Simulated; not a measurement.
# How long does HSE06 take for Hf31FeO64?

The system is a supercell of composition Hf31FeO64 with a charge of −2 per cell. A run at the HSE06 level (96 atoms, 1×1×1 shifted k mesh) took 53 s, on one NVIDIA GB200 GPU and 8 threads of an Arm Neoverse V2. Every run below took under a minute.

Cell: 96 atoms, edges of 10.457, 10.035 and 10.083 Å, angles of 90°, 11.02 Å³ per atom. Single points with forces, populations and analysis of states, computed with an electronic-structure code. Settings: a 1×1×1 shifted k mesh; no spin polarisation; symmetry off. Each run used one NVIDIA GB200 GPU and 8 threads of an Arm Neoverse V2.
- r²SCAN (plane waves to 500 eV with PAW): 5.1 s; gap 1.92 eV, largest force 0.674 eV/Å
- HSE06 (plane waves to 420 eV with PAW): 53 s; gap 3.84 eV, largest force 0.952 eV/Å

No cost ratio is given, since the runs differ in settings. The forces show that the atoms are well away from equilibrium.

The HSE06 run was launched with `dft run in.yaml --threads 8 --pin off --max-ram 118750MiB --runs-dir r --events-out ev --progress --plain --backend cuda --devices 0, --max-vram 170GiB`.

Each time is the wall time of a single run on a shared host, where other jobs can slow it. Other jobs may have used the GPU too. The program was a development build of December 2026, and later builds may differ in speed. Gaps lie between the cell's highest filled and lowest empty level on the k mesh. Results belong to these settings; their convergence is not shown here.
